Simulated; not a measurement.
# Sn25O47 at 2 levels of theory: results, times and hardware

The system is a supercell of composition Sn25O47 with a charge of −2 per cell. A run at the HSE06 level (72 atoms, 1×1×1 shifted k mesh) finished in 18 s, on one NVIDIA GB200 GPU and 8 threads of an Arm Neoverse V2.

Cell: 72 atoms, edges of 9.538, 9.538 and 9.636 Å, angles of 90°, 12.18 Å³ per atom. Single point with forces, populations and analysis of states, computed with an electronic-structure code. Settings: plane waves to 420 eV with PAW; a 1×1×1 shifted k mesh; no spin polarisation; symmetry off. HSE06 took 18 s on one NVIDIA GB200 GPU and 8 threads of an Arm Neoverse V2. Result: gap 1.46 eV, largest force 0.347 eV/Å.

At one k point in this cell, the results of HSE06 may be off.

Starting cell: 72 atoms, edges of 9.538, 9.538 and 9.636 Å, angles of 90°, 12.18 Å³ per atom. Its atoms' positions may differ from those above. Relaxation of the atoms, computed with an electronic-structure code. Further output: populations. Settings: plane waves to 420 eV with PAW; a 1×1×1 shifted k mesh; no spin polarisation; symmetry off. PBEsol took 14 s on one NVIDIA GB200 GPU and 8 threads of an Arm Neoverse V2. Result: gap 1.08 eV.

The HSE06 run was launched with `dft run in.yaml --threads 8 --pin off --max-ram 118750MiB --runs-dir r --events-out ev --progress --plain --backend cuda --devices 0, --max-vram 170GiB`.

Times are wall-clock times, each measured once on a host shared with other jobs, which makes it rough. Other jobs may have used the GPU too. The program was a development build of December 2026, and later builds may differ in speed. Gaps lie between the cell's highest filled and lowest empty level on the k mesh. The results hold for the settings shown, and need not be converged.
